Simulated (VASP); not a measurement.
Timings for In2Te2O: PBE, HSE06 and more

The system is a crystal of composition In2Te2O. A run at the HSE06 level (5 atoms, 6×6×2 k mesh) took 10 min in VASP, with 4 MPI ranks on an Intel Xeon 6975P-C (Granite Rapids).

Cell: 5 atoms, space group P-3m1, edges of 4.434, 4.434 and 10.393 Å, angles of 90°, 90° and 120°, 35.39 Å³ per atom. Single points with forces and stress, run with VASP 6.6.1. Settings: plane waves to 520 eV with PAW (In_d, O, Te); no spin polarisation.

Method  k mesh  Gap (eV)  Pressure (GPa)  Largest force (eV/Å)  Wall time  Hardware                                                Notes
PBE     6×6×2   1.04      0.0             0.004                 21 s       4 MPI ranks, Intel Xeon 6975P-C (Granite Rapids)        also fields on a grid
r²SCAN  8×8×4   1.49      −1.4            0.181                 13 min     2 MPI ranks, Intel Xeon Platinum 8259CL (Cascade Lake)
HSE06   6×6×2   1.82      −1.8            0.279                 10 min     4 MPI ranks, Intel Xeon 6975P-C (Granite Rapids)        PRECFOCK = Fast

No ratio to PBE is drawn for r²SCAN or HSE06, since the runs differ in hardware or settings. From PBE to HSE06 the gap goes from 1.04 to 1.82 eV. The time of HSE06 includes a first step with PBE, which took 17 s.

Each step of the HSE06 run was launched with:
    mpirun -np 4 vasp_std > vasp.out

Times are wall-clock times, each measured once on a host shared with other jobs, which makes it rough. Gaps are read on the k mesh, which can miss the band edges. The results hold for the settings shown, and need not be converged.
